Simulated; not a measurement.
# The cost of calculations on B4H4S

B4H4S has 9 atoms, and is taken here as neutral and with spin multiplicity 3, which need not be its ground state. A run at the PBE0-D4/def2-TZVP level (185 basis functions) needed 2.7 s, on 4 threads of an Arm Neoverse V2. Every run below took under ten seconds.

Neighbour distances: B–S 1.93 to 2.03 Å, B–B 1.67 to 1.75 Å, B–H 1.20 to 1.21 Å. Single points, computed with an electronic-structure code. Settings: def2-TZVP (185 functions); unrestricted; no search from other starts. Each run used 4 threads of an Arm Neoverse V2.
- PBE-D4 (started from an earlier run): 2.0 s; energy −499.60186 hartree
- r²SCAN-D4 (started from an earlier run): 4.3 s; energy −499.84478 hartree
- PBE0-D4: 2.7 s; energy −499.65817 hartree

No ratio to PBE-D4 is drawn for r²SCAN-D4 or PBE0-D4, because of different settings or a start from an earlier run.

The PBE0-D4 run was launched with `dft run in.yaml --threads 4 --pin off --events-out ev --progress --plain --max-ram 3916MiB`.

Each time is the wall time of a single run on a shared host, where other jobs can slow it. The times of the program are those of a development build of December 2026. The results hold for the settings shown, and need not be converged.
